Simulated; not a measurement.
# What PBE and CCSD(T) cost for CH4BNS

CH4BNS has 8 atoms, and is taken here as neutral and with spin multiplicity 1. A run at the CCSD(T)/def2-TZVPP level (191 basis functions) took 47 s, on 2 threads of an Arm Neoverse V2. Every run below took under a minute.

Neighbour distances include: C–S 1.78 Å, B–S 1.94 Å, B–N 1.40 Å, B–C 1.39 Å. Single points, run with an electronic-structure code. Settings: def2-TZVPP (191 functions). Each run used 2 threads of an Arm Neoverse V2.
- PBE-D4: 1.7 s; energy −518.02099 hartree
- r²SCAN-D4: 4.1 s; energy −518.24680 hartree
- B3LYP-D4: 2.8 s; energy −518.37620 hartree
- PBE0-D4: 2.6 s; energy −518.06318 hartree, HOMO–LUMO gap 6.18 eV
- ωB97M-V: 8.5 s; energy −518.26910 hartree
- CCSD(T) (8 frozen orbitals): 47 s; energy −517.60207 hartree, correlation energy −0.71517 hartree

On like hardware and at like settings, r²SCAN-D4 took about 2.4 times as long as PBE-D4, ωB97M-V about 5.0 times and CCSD(T) about 28 times.

The CCSD(T) run was launched with `dft run in.yaml --threads 2 --pin off --events-out ev --progress --plain --max-ram 4352MiB`.

Each time is the wall time of a single run on a shared host, where other jobs can slow it. The times of the program are those of a development build of December 2026. Unless noted, its times include a search for a lower state from other starts. Results belong to these settings; their convergence is not shown here.
